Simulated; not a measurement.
Timings for Na32NF31: r²SCAN and HSE06

The system is a supercell of composition Na32NF31. A run at the HSE06 level (64 atoms, 1×1×1 shifted k mesh) took 23 s, on one NVIDIA GB200 GPU and 8 threads of an Arm Neoverse V2. Every run below took under a minute.

Cell: 64 atoms, edges of 9.260 Å, angles of 90°, 12.41 Å³ per atom. Single points with forces, populations and analysis of states, computed with an electronic-structure code. Settings: a 1×1×1 shifted k mesh; spin-polarised; symmetry off. Each one ran with one NVIDIA GB200 GPU and 8 threads of an Arm Neoverse V2.

Method  Basis        Gap (eV)  Largest force (eV/Å)  Net moment (μB)  Wall time
r²SCAN  PAW, 500 eV  1.73      0.020                 2.00             4.7 s
HSE06   PAW, 420 eV  3.16      0.021                 2.00             23 s

No ratio is drawn from the two times, since the runs differ in settings.

The HSE06 run was launched with:
    dft run in.yaml --threads 8 --pin off --max-ram 118750MiB --runs-dir r --events-out ev --progress --plain --backend cuda --devices 0, --max-vram 170GiB

Each time is the wall time of a single run on a host shared with other jobs, which makes it rough. Other jobs may have used the GPU too. The times of the program are those of a development build of December 2026. With spin, its times can include a search for a lower state. Gaps lie between the cell's highest filled and lowest empty level on the k mesh. The results hold for the settings shown, and need not be converged.
